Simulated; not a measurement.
How long does CCSD(T) take for CH4BInO?

CH4BInO has 8 atoms, and is taken here with a charge of +1 and with spin multiplicity 2. A run at the CCSD(T)/def2-TZVPP level (199 basis functions) finished in 13 s, on one NVIDIA H100 GPU and 2 threads of an AMD EPYC 7R13 (Zen 3).

Neighbour distances include: In–C 2.14 Å, C–O 1.54 Å, B–O 1.32 Å, B–C 1.51 Å. Single points, run with an electronic-structure code. Settings: unrestricted; core potential.

Method     Basis                       Energy (hartree)  Correlation energy (hartree)  Wall time  Hardware                                            Notes
PBE-D4     def2-TZVPP (199 functions)  −330.21287        –                             7.0 s      2 threads, AMD EPYC 7R13 (Zen 3)
r²SCAN-D4  def2-TZVPP (199 functions)  −330.37375        –                             15 s       2 threads, AMD EPYC 7R13 (Zen 3)
B3LYP-D4   def2-TZVPP (199 functions)  −330.45796        –                             12 s       2 threads, AMD EPYC 7R13 (Zen 3)
PBE0-D4    def2-TZVPP (199 functions)  −330.21171        –                             9.5 s      2 threads, AMD EPYC 7R13 (Zen 3)
ωB97M-V    def2-TZVPP (199 functions)  −330.26208        –                             29 s       2 threads, AMD EPYC 7R13 (Zen 3)
B2PLYP     def2-TZVPP (199 functions)  −330.04771        –                             24 s       2 threads, AMD EPYC 7R13 (Zen 3)                    7 frozen orbitals
MP2        def2-QZVPP (373 functions)  −329.61180        −0.97625                      11 s       1 × NVIDIA H100 + 2 threads, AMD EPYC 7R13 (Zen 3)  7 frozen orbitals
CCSD(T)    def2-TZVPP (199 functions)  −329.43722        −0.80984                      13 s       1 × NVIDIA H100 + 2 threads, AMD EPYC 7R13 (Zen 3)  7 frozen orbitals

No ratio to PBE-D4/def2-TZVPP is drawn for the higher levels, because of different hardware or settings or searches for a lower state.

The CCSD(T)/def2-TZVPP run was launched with:
    dft run in.yaml --threads 2 --pin off --events-out ev --progress --plain --max-ram 32768MiB --backend cuda --devices 0, --max-vram 18GiB

Each time is the wall time of a single run on a shared host, where other jobs can slow it. Other jobs may have used the GPU too. The times of the program are those of a development build of December 2026. Unless noted, its times include a search for a lower state from other starts. Results belong to these settings; their convergence is not shown here.
